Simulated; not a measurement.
Timings for Ga9AlN10: r²SCAN and HSE06

The system is an interface cell of composition Ga9AlN10. A run at the HSE06 level (20 atoms, 4×4×1 k mesh) finished in 10 s, on one NVIDIA GB300 GPU and 8 threads of an Arm Neoverse V2. Every run below took under a minute.

Cell: 20 atoms, edges of 3.183, 3.183 and 25.806 Å, angles of 90°, 90° and 120°. Single points with forces, populations and analysis of states, computed with an electronic-structure code. Settings: a 4×4×1 k mesh; no spin polarisation. Hardware for each run: one NVIDIA GB300 GPU and 8 threads of an Arm Neoverse V2.

Method  Basis        Gap (eV)  Largest force (eV/Å)  Wall time
r²SCAN  PAW, 500 eV  2.44      0.087                 2.4 s
HSE06   PAW, 420 eV  3.31      0.084                 10 s

No cost ratio is given, since the runs differ in settings.

Times are wall-clock times, each measured once on a host shared with other jobs, which makes it rough. Other jobs may have used the GPU too. The times of the program are those of a development build of December 2026. Gaps lie between the cell's highest filled and lowest empty level on the k mesh. Results belong to these settings; their convergence is not shown here.
